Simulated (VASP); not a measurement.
Ta at 2 levels of theory: results, times and hardware

The system is a crystal of composition Ta. A relaxation of cell and atoms at the r²SCAN level (1 atom, 9×9×6 k mesh) needed 6.8 min in VASP, with 1 MPI rank on an Intel Xeon Platinum 8481C (Sapphire Rapids).

Starting cell: 1 atom, space group P6/mmm, edges of 2.853, 2.853 and 2.666 Å, angles of 90°, 90° and 120°, 18.79 Å³ per atom. Relaxations of cell and atoms, run with VASP 6.6.1. Settings: no spin polarisation.

Method  Basis                k mesh    Relaxed volume (Å³/atom)  Gap (eV)  Wall time  Hardware
PBEsol  PAW (Ta_pv), 600 eV  24×24×20  19.07                     none      3.2 min    1 MPI rank, Intel Xeon 6975P-C (Granite Rapids)
r²SCAN  PAW (Ta_pv), 550 eV  9×9×6     19.61                     none      6.8 min    1 MPI rank, Intel Xeon Platinum 8481C (Sapphire Rapids)

No cost ratio is given, since the runs differ in hardware and settings. The time of r²SCAN includes a first relaxation with PBE, which took 42 s. A busy host probably lengthened the run of r²SCAN.

Each step of the r²SCAN run was launched with:
    mpirun -np 1 vasp_std > vasp.out

Times are wall-clock times, each measured once on a shared host, where other jobs can slow it. The results hold for the settings shown, and need not be converged.
